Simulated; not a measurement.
# The cost of calculations on GaSiNH6O2

GaSiNH6O2 (SMILES [NH2][GaH][O][SiH2]O) has 11 atoms, and is taken here as neutral and with spin multiplicity 1. A run at the CCSD(T)/def2-TZVPP level (267 basis functions) finished in 5.2 min, on 4 threads of an Arm Neoverse V2.

Neighbour distances include: Ga–O 1.79 Å, Ga–N 1.80 Å, Si–O 1.62 to 1.66 Å, Ga–H 1.54 Å. Single points, run with an electronic-structure code. Each run used 4 threads of an Arm Neoverse V2.

| Method | Basis | Energy (hartree) | Correlation energy (hartree) | HOMO–LUMO gap (eV) | Dipole (D) | Wall time | Notes |
| --- | --- | --- | --- | --- | --- | --- | --- |
| PBE-D4 | def2-TZVPP (267 functions) | −2422.73926 | – | 4.94 | 2.08 | 2.8 s | also forces |
| r²SCAN-D4 | def2-TZVPP (267 functions) | −2423.27289 | – | 5.54 | 2.09 | 6.0 s | also forces |
| PBE0-D4 | def2-TZVPP (267 functions) | −2422.81195 | – | 7.10 | – | 3.8 s |  |
| ωB97M-V | def2-TZVPP (267 functions) | −2423.21657 | – | 11.15 | 2.05 | 13 s | also forces |
| ωB97X-V | def2-TZVPP (267 functions) | −2423.11948 | – | 11.49 | – | 9.5 s |  |
| B2PLYP | def2-TZVPP (267 functions) | −2422.79004 | – | – | – | 7.0 s | 17 frozen orbitals |
| MP2 | def2-QZVPP (510 functions) | −2421.53445 | −1.35644 | – | – | 30 s | 17 frozen orbitals |
| CCSD(T) | def2-TZVPP (267 functions) | −2421.22220 | −1.10504 | – | – | 5.2 min | 17 frozen orbitals |

With matching settings and hardware, r²SCAN-D4/def2-TZVPP took about 2.1 times as long as PBE-D4/def2-TZVPP, and ωB97M-V/def2-TZVPP about 4.6 times. No ratio to PBE-D4/def2-TZVPP is drawn for the other higher levels, since the runs differ in settings.

The CCSD(T)/def2-TZVPP run was launched with `dft run in.yaml --threads 4 --pin off --events-out ev --progress --plain --max-ram 10444MiB`.

Times are wall-clock times, each measured once on a host shared with other jobs, which makes it rough. The program was a development build of December 2026, and later builds may differ in speed. Unless noted, its times include a search for a lower state from other starts. The results hold for the settings shown, and need not be converged.
